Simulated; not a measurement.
# The cost of calculations on C2H6O3Si

C2H6O3Si (SMILES O=C[SiH](O)CO) has 12 atoms, and is taken here as neutral and with spin multiplicity 1. A run at the CCSD(T)/def2-TZVPP level (281 basis functions) took 6.7 min, on 4 threads of an Intel Xeon at 2.5 GHz. Every run below took under ten minutes.

Neighbour distances include: Si–O 1.64 Å, Si–C 1.88 to 1.92 Å, C–O 1.21 to 1.42 Å, Si–H 1.49 Å. Single points, run with an electronic-structure code. Each one ran with 4 threads of an Intel Xeon at 2.5 GHz.

| Method | Basis | Energy (hartree) | Correlation energy (hartree) | HOMO–LUMO gap (eV) | Dipole (D) | Wall time | Notes |
| --- | --- | --- | --- | --- | --- | --- | --- |
| PBE-D4 | def2-TZVPP (281 functions) | −594.66610 | – | 2.83 | 1.55 | 7.0 s | also forces |
| r²SCAN-D4 | def2-TZVPP (281 functions) | −594.96552 | – | 3.28 | 1.66 | 11 s | also forces |
| B3LYP-D4 | def2-TZVPP (281 functions) | −595.18748 | – | 4.99 | 1.81 | 13 s | also forces |
| PBE0-D4 | def2-TZVPP (281 functions) | −594.69600 | – | 5.45 | – | 9.5 s |  |
| ωB97X-V | def2-TZVPP (281 functions) | −595.00253 | – | 10.25 | – | 19 s |  |
| B2PLYP | def2-TZVPP (281 functions) | −594.81351 | – | – | – | 18 s | 10 frozen orbitals |
| MP2 | def2-QZVPP (535 functions) | −594.18154 | −1.24413 | – | – | 72 s | 10 frozen orbitals |
| CCSD(T) | def2-TZVPP (281 functions) | −594.14862 | −1.23457 | – | – | 6.7 min | 10 frozen orbitals |

At the same numerical settings on the same kind of machine, r²SCAN-D4/def2-TZVPP took about 1.6 times as long as PBE-D4/def2-TZVPP, and B3LYP-D4/def2-TZVPP about 1.9 times. No ratio to PBE-D4/def2-TZVPP is drawn for the other higher levels, since the runs differ in settings.

The CCSD(T)/def2-TZVPP run was launched with `dft run in.yaml --threads 4 --pin off --events-out ev --progress --plain --max-ram 10444MiB`.

Each time is the wall time of a single run on a host shared with other jobs, which makes it rough. The program was a development build of December 2026, and later builds may differ in speed. Unless noted, its times include a search for a lower state from other starts. Results belong to these settings; their convergence is not shown here.
